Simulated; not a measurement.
The cost of calculations on Si3HClF

Si3HClF has 6 atoms, and is taken here as neutral and with spin multiplicity 2. A run at the CCSD(T)/def2-SVP level (91 basis functions) took 15 s, on 2 threads of an Intel Xeon 6975P-C (Granite Rapids).

Neighbour distances: Si–Cl 2.18 Å, Si–Si 2.18 to 2.55 Å, Si–F 1.64 Å, Si–H 1.50 Å. Single points, run with an electronic-structure code. Settings: unrestricted. Each one ran with 2 threads of an Intel Xeon 6975P-C (Granite Rapids).

Method   Basis                       Energy (hartree)  Correlation energy (hartree)  Dipole (D)  Wall time  Notes
PBE0     def2-TZVPD (224 functions)  −1428.61891       –                             1.76        22 s       also forces
MP2      def2-TZVPP (213 functions)  −1427.15484       −0.75394                      –           29 s       21 frozen orbitals
CCSD(T)  def2-SVP (91 functions)     −1426.44455       −0.64416                      –           15 s       21 frozen orbitals

No ratio to PBE0/def2-TZVPD is drawn for MP2/def2-TZVPP or CCSD(T)/def2-SVP, since the runs differ in settings. ⟨S²⟩ of the unrestricted determinant reaches 0.91, against 0.75 for a pure spin state. The T1 diagnostic reaches 0.049, so coupled cluster is less dependable here than usual.

The CCSD(T)/def2-SVP run was launched with:
    dft run input.yaml --threads 2 --pin off --max-ram 4350MiB --events-out events.jsonl --progress --plain --runs-dir runs

Each time is the wall time of a single run on a host shared with other jobs, which makes it rough. The times of the program are those of a development build of December 2026. Unless noted, its times include a search for a lower state from other starts. The results hold for the settings shown, and need not be converged.
